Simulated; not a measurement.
The cost of calculations on CH6BSi

CH6BSi has 9 atoms, and is taken here with a charge of −1 and with spin multiplicity 1. A run at the CCSD(T)/def2-TZVPPD level (224 basis functions) took 44 s, on 2 threads of an Intel Xeon.

Neighbour distances include: Si–C 1.91 Å, B–Si 2.04 Å, B–C 1.60 Å, Si–H 1.51 Å. Single points, run with an electronic-structure code. Settings: def2-TZVPPD (224 functions). Each run used 2 threads of an Intel Xeon.

Method     Energy (hartree)  Correlation energy (hartree)  HOMO–LUMO gap (eV)  Wall time  Notes
PBE-D4     −355.83762        –                             –                   2.6 s
r²SCAN-D4  −356.01606        –                             –                   4.3 s
B3LYP-D4   −356.13020        –                             –                   4.0 s
PBE0-D4    −355.88000        –                             4.32                3.7 s
ωB97M-V    −356.01292        –                             –                   11 s
CCSD(T)    −355.47459        −0.50999                      –                   44 s       7 frozen orbitals

At the same numerical settings on the same kind of machine, r²SCAN-D4 took about 1.6 times as long as PBE-D4, ωB97M-V about 4.2 times and CCSD(T) about 17 times.

The CCSD(T) run was launched with:
    dft run in.yaml --threads 2 --pin off --events-out ev --progress --plain --max-ram 4352MiB

Each time is the wall time of a single run on a shared host, where other jobs can slow it. The times of the program are those of a development build of December 2026. Unless noted, its times include a search for a lower state from other starts. The results hold for the settings shown, and need not be converged.
